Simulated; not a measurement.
# C4H5ClN2S: results and run times by method

C4H5ClN2S (SMILES CCc1nsc(Cl)n1) has 13 atoms, and is taken here as neutral and with spin multiplicity 1. A run at the CCSD(T)/def2-SVP level (145 basis functions) needed 34 s, on 4 threads of an Arm Neoverse V1. Every run below took under a minute.

Neighbour distances include: C–Cl 1.71 Å, N–S 1.67 Å, C–S 1.74 Å, C–N 1.30 to 1.37 Å. Single points, computed with an electronic-structure code. Hardware for each run: 4 threads of an Arm Neoverse V1.

| Method | Basis | Energy (hartree) | Correlation energy (hartree) | Wall time | Notes |
| --- | --- | --- | --- | --- | --- |
| MP2 | def2-TZVPP (340 functions) | −1121.83233 | −1.41526 | 11 s | 16 frozen orbitals |
| CCSD(T) | def2-SVP (145 functions) | −1121.04103 | −1.22911 | 34 s | 16 frozen orbitals |

No cost ratio is given, since the runs differ in settings.

Another geometry was used too. Neighbour distances include: C–Cl 1.68 Å, N–S 1.63 Å, C–S 1.76 Å, C–N 1.29 to 1.35 Å. Single point, computed with an electronic-structure code. Settings: def2-SVP (145 functions); no search from other starts. r²SCAN-D4 took 2.1 s on 4 threads of an Arm Neoverse V1. Result: energy −1122.65722 hartree.

The CCSD(T)/def2-SVP run was launched with `dft run input.yaml --threads 4 --pin off --max-ram 7830MiB --events-out events.jsonl --progress --plain --runs-dir runs`.

Times are wall-clock times, each measured once on a shared host, where other jobs can slow it. The times of the program are those of a development build of December 2026. Unless noted, its times include a search for a lower state from other starts. The results hold for the settings shown, and need not be converged.
